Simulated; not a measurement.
# How long does r²SCAN take for CH3LiS2?

CH3LiS2 has 7 atoms, and is taken here as neutral and with spin multiplicity 1. A run at the r²SCAN-D4/def2-SVP level (74 basis functions) finished in 3.9 s, on 1 thread of an Intel Xeon Platinum 8259CL (Cascade Lake). Every run below took under ten seconds.

Neighbour distances include: C–S 1.62 to 1.72 Å, Li–S 2.40 Å, Li–C 2.42 Å, S–H 1.34 Å. Single points, computed with an electronic-structure code. Each run used 1 thread of an Intel Xeon Platinum 8259CL (Cascade Lake).
- r²SCAN-D4 (def2-SVP, 74 functions; no search from other starts): 3.9 s; energy −843.38247 hartree
- HF (STO-3G, 31 functions): 0.24 s; energy −832.79308 hartree

No ratio is drawn from the two times, since the runs differ in settings.

The r²SCAN-D4/def2-SVP run was launched with `dft run input.yaml --threads 1 --pin off --max-ram 2610MiB --events-out events.jsonl --progress --plain --runs-dir runs`.

Times are wall-clock times, each measured once on a shared host, where other jobs can slow it. The times of the program are those of a development build of December 2026. Unless noted, its times include a search for a lower state from other starts. Results belong to these settings; their convergence is not shown here.
